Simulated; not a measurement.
BOClF: results and run times by method

BOClF has 4 atoms, and is taken here with a charge of −1 and with spin multiplicity 1. A run at the CCSD(T)/def2-TZVPPD level (168 basis functions) needed 11 s, on 2 threads of an AMD EPYC 9R45 (Zen 5).

Neighbour distances: B–Cl 1.91 Å, B–F 1.38 Å, B–O 1.26 Å. Single points, computed with an electronic-structure code. Settings: def2-TZVPPD (168 functions). Each run used 2 threads of an AMD EPYC 9R45 (Zen 5).

Method     Energy (hartree)  Correlation energy (hartree)  HOMO–LUMO gap (eV)  Wall time  Notes
PBE-D4     −660.04096        –                             –                   0.55 s
r²SCAN-D4  −660.31233        –                             –                   1.0 s
B3LYP-D4   −660.46068        –                             –                   0.80 s
PBE0-D4    −660.07447        –                             5.82                0.70 s
ωB97M-V    −660.36512        –                             –                   1.9 s
CCSD(T)    −659.60804        −0.82969                      –                   11 s       8 frozen orbitals

At the same numerical settings on the same kind of machine, ωB97M-V took about 1.9 times as long as r²SCAN-D4, and CCSD(T) about 11 times. No ratio to r²SCAN-D4 is drawn for B3LYP-D4 or PBE0-D4, because of a very short run.

The CCSD(T) run was launched with:
    dft run in.yaml --threads 2 --pin off --events-out ev --progress --plain --max-ram 4352MiB

Times are wall-clock times, each measured once on a host shared with other jobs, which makes it rough. The program was a development build of December 2026, and later builds may differ in speed. Unless noted, its times include a search for a lower state from other starts. The results hold for the settings shown, and need not be converged.
